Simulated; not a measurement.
The cost of calculations on CHAlFO

CHAlFO (SMILES [F][Al]1[CH-][O]1) has 5 atoms, and is taken here with a charge of −1 and with spin multiplicity 3, which need not be its ground state. A run at the CCSD(T)/def2-SVPD level (98 basis functions) took 64 s, on 1 thread of an Intel Xeon at 2.5 GHz (Skylake/Cascade Lake).

Neighbour distances include: Al–F 1.74 Å, Al–O 1.87 Å, Al–C 1.90 Å, C–O 1.39 Å. Single points, run with an electronic-structure code. Settings: unrestricted. Each one ran with 1 thread of an Intel Xeon at 2.5 GHz (Skylake/Cascade Lake).

Method   Basis                        Energy (hartree)  Correlation energy (hartree)  Wall time  Notes
MP2      def2-TZVPPD (182 functions)  −455.50551        −0.70925                      17 s       8 frozen orbitals
CCSD(T)  def2-SVPD (98 functions)     −455.07332        −0.61130                      64 s       8 frozen orbitals

No cost ratio is given, since the runs differ in settings.

The CCSD(T)/def2-SVPD run was launched with:
    dft run input.yaml --threads 1 --pin off --max-ram 2610MiB --events-out events.jsonl --progress --plain --runs-dir runs

Each time is the wall time of a single run on a shared host, where other jobs can slow it. The times of the program are those of a development build of December 2026. Unless noted, its times include a search for a lower state from other starts. The results hold for the settings shown, and need not be converged.
